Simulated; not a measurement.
The cost of calculations on VN2H5SO

VN2H5SO (SMILES [NH2][V]([NH2])([OH])=[S]) has 10 atoms, and is taken here as neutral and with spin multiplicity 1. A run at the CCSD(T)/def2-TZVPP level (269 basis functions) finished in 7.2 min, on 4 threads of an Arm Neoverse V1. Every run below took under ten minutes.

Neighbour distances include: V–S 2.01 Å, V–O 1.77 Å, V–N 1.82 to 1.83 Å, O–H 0.96 Å. Single points, run with an electronic-structure code. Each one ran with 4 threads of an Arm Neoverse V1.

Method        Basis                        Energy (hartree)  Correlation energy (hartree)  HOMO–LUMO gap (eV)  Dipole (D)  Wall time  Notes
LDA           def2-TZVPP (269 functions)   −1525.26362       –                             2.83                –           1.9 s
revPBE-D4     def2-TZVPP (269 functions)   −1529.99276       –                             2.85                –           3.2 s
B97M-V        def2-TZVPP (269 functions)   −1529.79811       –                             3.19                –           13 s
r²SCAN-D4     def2-TZVPP (269 functions)   −1530.04245       –                             3.13                2.28        8.5 s      also forces
HF            aug-cc-pVDZ (200 functions)  −1527.11653       –                             –                   2.26        7.0 s      also forces
CAM-B3LYP-D4  def2-TZVPP (269 functions)   −1530.12813       –                             7.39                –           6.0 s
HSE06-D4      def2-TZVPP (269 functions)   −1529.57712       –                             4.19                –           6.0 s
PBE0-D4       def2-TZVPP (269 functions)   −1529.60143       –                             4.97                –           6.0 s
B2PLYP        def2-TZVPP (269 functions)   −1529.77045       –                             –                   –           16 s       13 frozen orbitals
MP2           def2-QZVPP (484 functions)   −1528.82283       −1.62716                      –                   –           50 s       13 frozen orbitals
RPA@PBE       def2-TZVPP (269 functions)   −1529.26591       −2.22064                      –                   –           13 s       13 frozen orbitals
CCSD(T)       def2-TZVPP (269 functions)   −1528.70946       −1.55120                      –                   –           7.2 min    13 frozen orbitals

On like hardware and at like settings, B2PLYP/def2-TZVPP took about 8.0 times as long as LDA/def2-TZVPP, RPA@PBE/def2-TZVPP about 6.4 times and CCSD(T)/def2-TZVPP about 220 times. No ratio to LDA/def2-TZVPP is drawn for r²SCAN-D4/def2-TZVPP or MP2/def2-QZVPP, since the runs differ in settings.

The CCSD(T)/def2-TZVPP run was launched with:
    dft run in.yaml --threads 4 --pin off --events-out ev --progress --plain --max-ram 10444MiB

Times are wall-clock times, each measured once on a host shared with other jobs, which makes it rough. The times of the program are those of a development build of December 2026. Unless noted, its times include a search for a lower state from other starts. The results hold for the settings shown, and need not be converged.
